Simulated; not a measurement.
# The cost of calculations on AlGeN

AlGeN has 3 atoms, and is taken here as neutral and with spin multiplicity 3, which need not be its ground state. A run at the CCSDT(Q)/cc-pVDZ level (59 basis functions) took 9.0 s, on one NVIDIA H100 GPU and 2 threads of an AMD EPYC 7R13 (Zen 3). Every run below took under a minute.

Neighbour distances: Ge–N 1.67 Å, Al–N 1.80 Å. Single points, computed with an electronic-structure code. Settings: cc-pVDZ (59 functions); unrestricted.

| Method | Energy (hartree) | Correlation energy (hartree) | Wall time | Hardware | Notes |
| --- | --- | --- | --- | --- | --- |
| PBE | −2373.57102 | – | 6.5 s | 1 thread, AMD EPYC 7R13 (Zen 3) |  |
| revPBE | −2373.85635 | – | 6.5 s | 1 thread, AMD EPYC 7R13 (Zen 3) |  |
| r²SCAN | −2374.01119 | – | 16 s | 1 thread, AMD EPYC 7R13 (Zen 3) |  |
| HF | −2371.64188 | – | 8.5 s | 1 thread, AMD EPYC 7R13 (Zen 3) |  |
| B3LYP | −2374.13818 | – | 3.4 s | 1 thread, AMD EPYC 7R13 (Zen 3) |  |
| PBE0 | −2373.63343 | – | 4.1 s | 1 thread, AMD EPYC 7R13 (Zen 3) |  |
| ωB97M-V | −2373.92376 | – | 12 s | 1 thread, AMD EPYC 7R13 (Zen 3) |  |
| B2PLYP | −2373.49202 | – | 6.5 s | 1 thread, AMD EPYC 7R13 (Zen 3) | 20 frozen orbitals |
| RPA@PBE | −2372.04898 | −0.46212 | 9.5 s | 1 thread, AMD EPYC 7R13 (Zen 3) | 20 frozen orbitals |
| CCSD(T) | −2371.93720 | −0.29532 | 52 s | 1 thread, AMD EPYC 7R13 (Zen 3) | 20 frozen orbitals |
| CCSDT(Q) | −2371.94188 | −0.29999 | 9.0 s | 1 × NVIDIA H100 + 2 threads, AMD EPYC 7R13 (Zen 3) | 20 frozen orbitals |

No ratio to PBE is drawn for the higher levels, because of different hardware or searches for a lower state. ⟨S²⟩ of the unrestricted determinant reaches 2.27, against 2.00 for a pure spin state. CCSDT(Q) lies 4.68 millihartree below CCSD(T). The T1 diagnostic reaches 0.068, so coupled cluster is less dependable here than usual.

The CCSDT(Q) run was launched with `dft run in.yaml --threads 2 --pin off --events-out ev --progress --plain --max-ram 16896MiB --backend cuda --devices 0, --max-vram 18GiB`.

Times are wall-clock times, each measured once on a shared host, where other jobs can slow it. Other jobs may have used the GPU too. The program was a development build of December 2026, and later builds may differ in speed. Unless noted, its times include a search for a lower state from other starts. Results belong to these settings; their convergence is not shown here.
